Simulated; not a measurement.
What PBE and RPA@PBE cost for S3

S3 (SMILES S=S=S) has 3 atoms, and is taken here as neutral and with spin multiplicity 1. A run at the RPA@PBE/def2-TZVP level (111 basis functions) finished in 1.1 s, on 4 threads of an Arm Neoverse V1, building on an earlier run. Every run below took under five minutes.

Neighbour distances at the start: S–S 1.90 Å. Geometry optimisations, computed with an electronic-structure code.

Method     Basis                       Energy (hartree)  Correlation energy (hartree)  Dipole (D)  Wall time  Hardware                                                 Notes
PBE-D4     def2-TZVPP (126 functions)  −1194.11403       –                             0.47        8.9 s      2 threads, Arm Neoverse N1
r²SCAN-D4  def2-TZVPP (126 functions)  −1194.52796       –                             0.49        22 s       2 threads, Arm Neoverse N1
B3LYP-D4   def2-TZVPP (126 functions)  −1194.65732       –                             0.54        14 s       2 threads, Arm Neoverse N1
B2PLYP     def2-TZVPP (126 functions)  −1194.22649       –                             –           46 s       2 threads, Arm Neoverse N1                               15 frozen orbitals
MP2        def2-TZVPP (126 functions)  −1193.11715       −0.53356                      –           40 s       2 threads, Intel Xeon at 2.5 GHz (Skylake/Cascade Lake)  15 frozen orbitals
CCSD(T)    cc-pV(T+d)Z                 −1193.20245       −0.59716                      –           2.6 min    4 threads, Intel Xeon at 2.5 GHz (Skylake/Cascade Lake)  15 frozen orbitals

No ratio to PBE-D4/def2-TZVPP is drawn for the higher levels, because of different hardware or settings or possibly different numbers of steps.

Another geometry was used too. Neighbour distances: S–S 1.92 Å. Single points, run with an electronic-structure code. Settings: def2-TZVP (111 functions); no search from other starts; started from an earlier run. Each one ran with 4 threads of an Arm Neoverse V1.

Method   Energy (hartree)  Correlation energy (hartree)  HOMO–LUMO gap (eV)  Wall time  Notes
PBE-D4   −1194.11373       –                             1.43                0.60 s
RPA@PBE  −1193.39214       −0.85507                      –                   1.1 s      15 frozen orbitals

No cost ratio is given, because of a start from an earlier run.

The RPA@PBE/def2-TZVP run was launched with:
    dft run in.yaml --threads 4 --pin off --events-out ev --progress --plain --max-ram 3916MiB

Each time is the wall time of a single run on a shared host, where other jobs can slow it. The program was a development build of December 2026, and later builds may differ in speed. Unless noted, its times include a search for a lower state from other starts. The results hold for the settings shown, and need not be converged.
